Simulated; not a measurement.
# Timings for C3H9ClSi: BLYP, CCSD(T) and more

C3H9ClSi (SMILES CC(Cl)C[SiH3]) has 14 atoms, and is taken here as neutral and with spin multiplicity 1. A run at the CCSD(T)/def2-TZVPP level (303 basis functions) finished in 9.6 min, on 4 threads of an AMD EPYC 7R43 (Zen 3). Every run below took under ten minutes.

Neighbour distances include: C–Cl 1.81 Å, Si–C 1.89 Å, C–C 1.51 Å, Si–H 1.49 Å. Single points, run with an electronic-structure code. Each run used 4 threads of an AMD EPYC 7R43 (Zen 3).

| Method | Basis | Energy (hartree) | Correlation energy (hartree) | HOMO–LUMO gap (eV) | Dipole (D) | Wall time | Notes |
| --- | --- | --- | --- | --- | --- | --- | --- |
| BLYP-D4 | def2-TZVPP (303 functions) | −869.43593 | – | 6.28 | – | 3.6 s |  |
| revPBE-D4 | def2-TZVPP (303 functions) | −869.34864 | – | 6.36 | – | 3.8 s |  |
| B97M-V | def2-TZVPP (303 functions) | −869.30975 | – | 6.96 | – | 13 s |  |
| r²SCAN-D4 | def2-TZVPP (303 functions) | −869.36746 | – | 6.92 | 1.54 | 8.0 s | also forces |
| HSE06-D4 | def2-TZVPP (303 functions) | −869.06192 | – | 7.87 | – | 5.5 s |  |
| PBE0-D4 | def2-TZVPP (303 functions) | −869.08496 | – | 8.66 | – | 6.5 s |  |
| r²SCAN0-D4 | def2-TZVPP (303 functions) | −869.35364 | – | 9.07 | – | 8.5 s |  |
| B2PLYP | def2-TZVPP (303 functions) | −869.12825 | – | – | – | 9.0 s | 13 frozen orbitals |
| MP2 | def2-QZVPP (581 functions) | −868.28426 | −0.91024 | – | – | 32 s | 13 frozen orbitals |
| RPA@PBE | def2-TZVPP (303 functions) | −868.75463 | −1.46632 | – | – | 6.5 s | 13 frozen orbitals |
| CCSD(T) | def2-TZVPP (303 functions) | −868.29935 | −0.95276 | – | – | 9.6 min | 13 frozen orbitals |

At the same numerical settings on the same kind of machine, B2PLYP/def2-TZVPP took about 2.5 times as long as BLYP-D4/def2-TZVPP, RPA@PBE/def2-TZVPP about 1.8 times and CCSD(T)/def2-TZVPP about 160 times. No ratio to BLYP-D4/def2-TZVPP is drawn for r²SCAN-D4/def2-TZVPP or MP2/def2-QZVPP, since the runs differ in settings.

The CCSD(T)/def2-TZVPP run was launched with `dft run in.yaml --threads 4 --pin off --events-out ev --progress --plain --max-ram 10444MiB`.

Each time is the wall time of a single run on a shared host, where other jobs can slow it. The times of the program are those of a development build of December 2026. Unless noted, its times include a search for a lower state from other starts. Results belong to these settings; their convergence is not shown here.
